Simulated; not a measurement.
# What PBE and PBE0 cost for C10H10CoI2N2

C10H10CoI2N2 has 25 atoms, and is taken here with a charge of −1 and with spin multiplicity 3, which need not be its ground state. A run at the PBE0-D4/def2-TZVP level (577 basis functions) took 17 s, on one NVIDIA H100 GPU and 2 threads of an AMD EPYC 7R13 (Zen 3). Every run below took under a minute.

Neighbour distances include: Co–I 2.54 Å, Co–N 2.00 Å, C–N 1.35 Å, C–C 1.39 to 1.40 Å. Single points, run with an electronic-structure code. Settings: def2-TZVP (577 functions); unrestricted; no search from other starts; density fitting; core potential. Each one ran with one NVIDIA H100 GPU and 2 threads of an AMD EPYC 7R13 (Zen 3).
- PBE-D4 (started from an earlier run): 8.1 s; energy −2474.34688 hartree
- r²SCAN-D4 (started from an earlier run): 12 s; energy −2475.14754 hartree
- PBE0-D4: 17 s; energy −2474.41328 hartree

No ratio to PBE-D4 is drawn for r²SCAN-D4 or PBE0-D4, because of different settings or a start from an earlier run. The highest filled level lies above zero in at least one run, where the extra charge is then held only by the finite basis. ⟨S²⟩ of the unrestricted determinant reaches 2.20, against 2.00 for a pure spin state.

The PBE0-D4 run was launched with `dft run in.yaml --threads 2 --pin off --events-out ev --progress --plain --max-ram 32768MiB --backend cuda --devices 0, --max-vram 18GiB`.

Each time is the wall time of a single run on a shared host, where other jobs can slow it. Other jobs may have used the GPU too. The program was a development build of December 2026, and later builds may differ in speed. The results hold for the settings shown, and need not be converged.
